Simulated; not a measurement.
# Timings for BeGa: PBE, CCSDT(Q) and more

BeGa has 2 atoms, and is taken here as neutral and with spin multiplicity 4, which need not be its ground state. A run at the CCSDT(Q)/aug-cc-pVTZ level (105 basis functions) finished in 3.0 min, on 1 thread of an Arm Neoverse V2. Every run below took under five minutes.

Neighbour distances: Be–Ga 2.69 Å. Single points, computed with an electronic-structure code. Settings: aug-cc-pVTZ (105 functions); unrestricted. Each run used 1 thread of an Arm Neoverse V2.

| Method | Energy (hartree) | Correlation energy (hartree) | Wall time | Notes |
| --- | --- | --- | --- | --- |
| PBE | −1939.15981 | – | 13 s |  |
| r²SCAN | −1939.46233 | – | 26 s |  |
| HF | −1937.81311 | – | 9.5 s |  |
| B3LYP | −1939.53602 | – | 18 s |  |
| PBE0 | −1939.20243 | – | 16 s |  |
| ωB97M-V | −1939.35568 | – | 54 s |  |
| B2PLYP | −1939.04426 | – | 22 s | 15 frozen orbitals |
| RPA@PBE | −1937.95173 | −0.16266 | 21 s | 15 frozen orbitals |
| CCSD(T) | −1937.88707 | −0.07394 | 58 s | 15 frozen orbitals |
| CCSDT(Q) | −1937.88844 | −0.07531 | 3.0 min | 15 frozen orbitals |

No ratio to PBE is drawn for the higher levels, because of searches for a lower state. CCSDT(Q) lies 1.37 millihartree below CCSD(T).

The CCSDT(Q) run was launched with `dft run in.yaml --threads 1 --pin off --events-out ev --progress --plain --max-ram 2393MiB`.

Times are wall-clock times, each measured once on a host shared with other jobs, which makes it rough. The program was a development build of December 2026, and later builds may differ in speed. Unless noted, its times include a search for a lower state from other starts. The results hold for the settings shown, and need not be converged.
